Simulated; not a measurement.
# C3H5FO at 11 levels of theory: results, times and hardware

C3H5FO (SMILES C=C(F)OC) has 10 atoms, and is taken here as neutral and with spin multiplicity 1. A run at the CCSD(T)/def2-TZVPP level (225 basis functions) finished in 61 s, on 4 threads of an Intel Xeon Platinum 8259CL (Cascade Lake). Every run below took under five minutes.

Neighbour distances: C–F 1.34 Å, C–O 1.33 to 1.42 Å, C–C 1.32 Å, C–H 1.08 to 1.09 Å. Single points, computed with an electronic-structure code. Each one ran with 4 threads of an Intel Xeon Platinum 8259CL (Cascade Lake).

| Method | Basis | Energy (hartree) | Correlation energy (hartree) | HOMO–LUMO gap (eV) | Dipole (D) | Wall time | Notes |
| --- | --- | --- | --- | --- | --- | --- | --- |
| LDA | def2-TZVPP (225 functions) | −290.21587 | – | 5.39 | – | 0.95 s |  |
| BLYP-D4 | def2-TZVPP (225 functions) | −292.41814 | – | 5.41 | – | 1.5 s |  |
| B97M-V | def2-TZVPP (225 functions) | −292.42082 | – | 6.07 | – | 4.7 s |  |
| r²SCAN-D4 | def2-TZVPP (225 functions) | −292.32984 | – | 5.97 | 1.48 | 2.9 s | also forces |
| CAM-B3LYP-D4 | def2-TZVPP (225 functions) | −292.37260 | – | 10.18 | – | 2.2 s |  |
| HSE06-D4 | def2-TZVPP (225 functions) | −292.14900 | – | 6.95 | – | 2.0 s |  |
| PBE0-D4 | def2-TZVPP (225 functions) | −292.16351 | – | 7.74 | – | 1.9 s |  |
| PBE-QIDH | def2-TZVPP (225 functions) | −292.11559 | – | – | – | 3.8 s | 5 frozen orbitals |
| MP2 | def2-QZVPP (435 functions) | −291.96166 | −1.04878 | – | – | 15 s | 5 frozen orbitals |
| RPA@PBE | def2-TZVPP (225 functions) | −292.38119 | −1.53903 | – | – | 3.4 s | 5 frozen orbitals |
| CCSD(T) | def2-TZVPP (225 functions) | −291.94018 | −1.04039 | – | – | 61 s | 5 frozen orbitals |

At the same numerical settings on the same kind of machine, PBE-QIDH/def2-TZVPP took about 2.5 times as long as BLYP-D4/def2-TZVPP, RPA@PBE/def2-TZVPP about 2.3 times and CCSD(T)/def2-TZVPP about 40 times. No ratio to BLYP-D4/def2-TZVPP is drawn for r²SCAN-D4/def2-TZVPP or MP2/def2-QZVPP, since the runs differ in settings.

The CCSD(T)/def2-TZVPP run was launched with `dft run in.yaml --threads 4 --pin off --events-out ev --progress --plain --max-ram 10444MiB`.

Each time is the wall time of a single run on a shared host, where other jobs can slow it. The program was a development build of December 2026, and later builds may differ in speed. Unless noted, its times include a search for a lower state from other starts. The results hold for the settings shown, and need not be converged.
